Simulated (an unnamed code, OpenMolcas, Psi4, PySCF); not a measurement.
# Timings for GaSiH7O: PBE, CCSD(T) and more

GaSiH7O (SMILES [SiH3][OH+][GaH3-]) has 10 atoms, and is taken here as neutral and with spin multiplicity 1. A run at the CCSD(T)/def2-TZVPP level (219 basis functions) needed 16 s in the unnamed code, on one NVIDIA H100 GPU and 2 threads of an AMD EPYC 7R13 (Zen 3).

Neighbour distances include: Ga–O 2.18 Å, Si–O 1.69 Å, Ga–H 1.57 to 1.58 Å, Si–H 1.47 to 1.48 Å. Single points, computed with the unnamed code.

| Method | Basis | Energy (hartree) | Correlation energy (hartree) | HOMO–LUMO gap (eV) | Dipole (D) | Wall time | Hardware | Notes |
| --- | --- | --- | --- | --- | --- | --- | --- | --- |
| LDA | def2-TZVPP (219 functions) | −2289.03627 | – | 4.53 | – | 1.8 s | 2 threads, AMD EPYC 7R13 (Zen 3) |  |
| revPBE-D4 | def2-TZVPP (219 functions) | −2293.62179 | – | 4.80 | – | 2.9 s | 2 threads, AMD EPYC 7R13 (Zen 3) |  |
| B97M-V | def2-TZVPP (219 functions) | −2293.37800 | – | 5.29 | – | 10 s | 2 threads, AMD EPYC 7R13 (Zen 3) |  |
| r²SCAN-D4 | def2-TZVPP (219 functions) | −2293.76111 | – | 5.46 | 3.54 | 6.0 s | 2 threads, AMD EPYC 7R13 (Zen 3) | also forces |
| HSE06-D4 | def2-TZVPP (219 functions) | −2293.36397 | – | 6.05 | – | 4.8 s | 2 threads, AMD EPYC 7R13 (Zen 3) |  |
| LC-ωPBE | def2-TZVPP (219 functions) | −2293.46237 | – | 11.76 | – | 3.7 s | 2 threads, AMD EPYC 7R13 (Zen 3) |  |
| PBE0-D4 | def2-TZVPP (219 functions) | −2293.37619 | – | 6.82 | – | 4.0 s | 2 threads, AMD EPYC 7R13 (Zen 3) |  |
| PBE-QIDH | def2-TZVPP (219 functions) | −2292.94507 | – | – | – | 7.5 s | 2 threads, AMD EPYC 7R13 (Zen 3) | 15 frozen orbitals |
| RPA@PBE | def2-TZVPP (219 functions) | −2292.19743 | −1.07194 | – | – | 8.5 s | 2 threads, AMD EPYC 7R13 (Zen 3) | 15 frozen orbitals |
| CCSD(T) | def2-SVP (99 functions) | −2291.31306 | −0.57663 | – | – | 7.5 s | 2 threads, AMD EPYC 7R13 (Zen 3) | 15 frozen orbitals |
| CCSD(T) | def2-TZVPP (219 functions) | −2291.87465 | −0.68621 | – | – | 16 s | 1 × NVIDIA H100 + 2 threads, AMD EPYC 7R13 (Zen 3) | 15 frozen orbitals |

At the same numerical settings on the same kind of machine, PBE0-D4/def2-TZVPP took about 0.40 times as long as B97M-V/def2-TZVPP, and PBE-QIDH/def2-TZVPP about 0.75 times. A ratio under one can come from fewer iterations or a quieter host. No ratio to B97M-V/def2-TZVPP is drawn for the other higher levels, because of different hardware or settings or possibly different loads on the hosts. A busy host probably lengthened the run of CCSD(T)/def2-TZVPP.

Neighbour distances include: Ga–O 2.18 Å, Si–O 1.69 Å, Ga–H 1.57 to 1.58 Å, Si–H 1.47 to 1.48 Å. Single points, computed with Psi4 1.11. Settings: 6-31G* (78 functions).

| Method | Energy (hartree) | Correlation energy (hartree) | HOMO–LUMO gap (eV) | Dipole (D) | Hardware | Notes |
| --- | --- | --- | --- | --- | --- | --- |
| PBE | −2292.92823 | – | 4.91 | 3.77 | 1 thread, AMD EPYC 9R45 (Zen 5) |  |
| r²SCAN | −2293.39031 | – | 5.69 | 3.80 | 1 thread, AMD EPYC 9R45 (Zen 5) |  |
| HF | −2290.81876 | – | 13.04 | 3.87 | 1 thread, AMD EPYC 9R45 (Zen 5) | also forces |
| PBE0 | −2293.00923 | – | 7.02 | 3.79 | 1 thread, AMD EPYC 9R45 (Zen 5) | also forces |
| DSD-PBEP86 | −2292.20149 | – | – | – | 1 thread, Intel Xeon 6975P-C (Granite Rapids) | 15 frozen orbitals; density fitting for correlation |
| MP2 | −2291.32393 | −0.50516 | – | – | 1 thread, AMD EPYC 9R45 (Zen 5) | 15 frozen orbitals |
| MP3 | −2291.32310 | −0.50433 | – | – | 1 thread, Intel Xeon 6975P-C (Granite Rapids) | 15 frozen orbitals |
| CCSD | −2291.34600 | −0.52724 | – | – | 1 thread, AMD EPYC 9R45 (Zen 5) | 15 frozen orbitals |

No ratio to PBE is drawn for the higher levels, since the runs differ in hardware or settings. MP2 gives 96 % of the correlation energy of CCSD.

The geometry is the same as just above. Single points, computed with PySCF 2.14.0. Settings: 6-31G* (78 functions). Each run used 1 thread of an Intel Xeon at 2.7 GHz.

| Method | Energy (hartree) | Correlation energy (hartree) | HOMO–LUMO gap (eV) | Dipole (D) | Notes |
| --- | --- | --- | --- | --- | --- |
| PBE | −2292.92823 | – | 4.91 | 3.77 |  |
| r²SCAN | −2293.39051 | – | 5.69 | 3.80 |  |
| PBE0 | −2293.00923 | – | 7.02 | 3.79 |  |
| B2PLYP | −2292.89040 | – | – | – | 15 frozen orbitals |
| CCSD(T) | −2291.35631 | −0.53754 | – | – | 15 frozen orbitals |

The geometry is the same as just above. Single points, computed with OpenMolcas 26.06. Settings: 6-31G* (78 functions). Hardware for each run: 1 thread of an Intel Xeon Platinum 8259CL (Cascade Lake).

| Method | Energy (hartree) | Correlation energy (hartree) | HOMO–LUMO gap (eV) | Dipole (D) | Notes |
| --- | --- | --- | --- | --- | --- |
| PBE | −2292.92823 | – | 4.91 | 3.77 | also forces |
| r²SCAN | −2293.39039 | – | 5.69 | 3.80 | also forces |
| HF | −2290.81876 | – | 13.04 | 3.87 | also forces |
| PBE0 | −2293.00923 | – | 7.02 | 3.79 | also forces |
| B2PLYP | −2292.89040 | – | – | – | 15 frozen orbitals |
| MP2 | −2291.32393 | −0.50516 | – | – | 15 frozen orbitals |
| CCSD(T) | −2291.35631 | −0.53754 | – | – | 15 frozen orbitals |

MP2 gives 94 % of the correlation energy of CCSD(T).

The CCSD(T)/def2-TZVPP run was launched with `dft run in.yaml --threads 2 --pin off --events-out ev --progress --plain --max-ram 32768MiB --backend cuda --devices 0, --max-vram 18GiB`.

Times are wall-clock times, each measured once on a shared host, where other jobs can slow it. Other jobs may have used the GPU too. The unnamed code was a development build of December 2026, and later builds may differ in speed. Unless noted, its times include a search for a lower state from other starts. The results hold for the settings shown, and need not be converged.
